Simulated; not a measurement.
# The cost of calculations on C7H4O2

C7H4O2 has 13 atoms, and is taken here with a charge of +1 and with spin multiplicity 2. A run at the B2PLYP/def2-TZVPP level needed 34 s, on 4 threads of an Arm Neoverse V1. Every run below took under five minutes.

Neighbour distances: C–O 1.12 to 1.22 Å, C–C 1.38 to 1.48 Å, C–H 1.08 Å. Single points, computed with an electronic-structure code. Settings: def2-TZVPP; unrestricted. Each one ran with 4 threads of an Arm Neoverse V1.

| Method | Energy (hartree) | Wall time | Notes |
| --- | --- | --- | --- |
| LDA | −415.89391 | 13 s |  |
| PBE-D4 | −418.94628 | 16 s |  |
| r²SCAN-D4 | −419.20256 | 30 s |  |
| B3LYP-D4 | −419.44302 | 23 s |  |
| PBE0-D4 | −418.94908 | 23 s |  |
| ωB97M-V | −419.28386 | 59 s |  |
| B2PLYP | −419.09239 | 34 s | 9 frozen orbitals |

No ratio to PBE-D4 is drawn for the higher levels, because of searches for a lower state.

The B2PLYP run was launched with `dft run input.yaml --threads 4 --pin off --max-ram 10240MiB --backend cpu --events-out ev --progress --plain --runs-dir out`.

Each time is the wall time of a single run on a shared host, where other jobs can slow it. The program was a development build of December 2026, and later builds may differ in speed. Unless noted, its times include a search for a lower state from other starts. Results belong to these settings; their convergence is not shown here.
